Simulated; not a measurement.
# MoSiH3: results and run times by method

MoSiH3 has 5 atoms, and is taken here with a charge of +1 and with spin multiplicity 1. A run at the CCSDT(Q)/def2-SVP level (64 basis functions) finished in 4.7 s, on one NVIDIA H100 GPU and 2 threads of an AMD EPYC 7R13 (Zen 3). Every run below took under five minutes.

Neighbour distances: Mo–Si 2.19 Å, Mo–H 1.69 to 1.73 Å. Single points, computed with an electronic-structure code. Settings: def2-SVP (64 functions); core potential.

| Method | Energy (hartree) | Correlation energy (hartree) | Wall time | Hardware | Notes |
| --- | --- | --- | --- | --- | --- |
| BLYP | −358.96346 | – | 23 s | 1 thread, AMD EPYC 7R13 (Zen 3) | unrestricted |
| PBE | −358.86321 | – | 26 s | 1 thread, AMD EPYC 7R13 (Zen 3) | unrestricted |
| r²SCAN | −358.98685 | – | 53 s | 1 thread, AMD EPYC 7R13 (Zen 3) | unrestricted |
| HF | −357.70577 | – | 10 s | 1 thread, AMD EPYC 7R13 (Zen 3) | unrestricted |
| B3LYP | −359.02912 | – | 24 s | 1 thread, AMD EPYC 7R13 (Zen 3) | unrestricted |
| PBE0 | −358.84503 | – | 25 s | 1 thread, AMD EPYC 7R13 (Zen 3) | unrestricted |
| ωB97M-V | −358.85921 | – | 38 s | 1 thread, AMD EPYC 7R13 (Zen 3) | unrestricted |
| B2PLYP | −358.65792 | – | 34 s | 1 thread, AMD EPYC 7R13 (Zen 3) | 9 frozen orbitals; unrestricted |
| RPA@PBE | −358.14032 | −0.48860 | 20 s | 1 thread, AMD EPYC 7R13 (Zen 3) | 9 frozen orbitals; unrestricted |
| CCSD(T) | −358.00659 | −0.30082 | 81 s | 1 thread, AMD EPYC 7R13 (Zen 3) | 9 frozen orbitals; unrestricted |
| CCSDT(Q) | −358.00993 | −0.31291 | 4.7 s | 1 × NVIDIA H100 + 2 threads, AMD EPYC 7R13 (Zen 3) | 9 frozen orbitals |

No ratio to PBE is drawn for the higher levels, because of different hardware or settings or searches for a lower state. ⟨S²⟩ of the unrestricted determinant reaches 0.84, against 0.00 for a pure spin state. The T1 diagnostic reaches 0.078, so coupled cluster is less dependable here than usual.

The CCSDT(Q) run was launched with `dft run in.yaml --threads 2 --pin off --events-out ev --progress --plain --max-ram 23808MiB --backend cuda --devices 0, --max-vram 18GiB`.

Times are wall-clock times, each measured once on a host shared with other jobs, which makes it rough. Other jobs may have used the GPU too. The times of the program are those of a development build of December 2026. Unless noted, its times include a search for a lower state from other starts. Results belong to these settings; their convergence is not shown here.
